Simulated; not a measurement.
# Ti2ReCo at 2 levels of theory: results, times and hardware

The system is a crystal of composition Ti2ReCo. A relaxation of cell and atoms at the r²SCAN level (4 atoms, 14×14×14 k mesh) took 5.9 min, on 1 thread of an Arm Neoverse V1. Every run below took under ten minutes.

Starting cell: 4 atoms, space group Fm-3m, edges of 4.310 Å, angles of 60°, 14.16 Å³ per atom. Relaxations of cell and atoms, computed with an electronic-structure code. Further output: populations. Settings: a 14×14×14 k mesh; spin-polarised. Each run used 1 thread of an Arm Neoverse V1.

| Method | Basis | Relaxed volume (Å³/atom) | Gap (eV) | Net moment (μB) | Wall time |
| --- | --- | --- | --- | --- | --- |
| PBE | PAW, 420 eV | 14.19 | none | 0.10 | 2.9 min |
| r²SCAN | PAW, 500 eV | 14.11 | none | 0.27 | 5.9 min |

No cost ratio is given, since the runs differ in settings.

The r²SCAN run was launched with `dft run input.yaml --threads 1 --pin off --max-ram 2560MiB --backend cpu --events-out ev --progress --plain --runs-dir out`.

Times are wall-clock times, each measured once on a shared host, where other jobs can slow it. The program was a development build of December 2026, and later builds may differ in speed. With spin, its times can include a search for a lower state. Some runs may not have reached the lowest state. The results hold for the settings shown, and need not be converged.
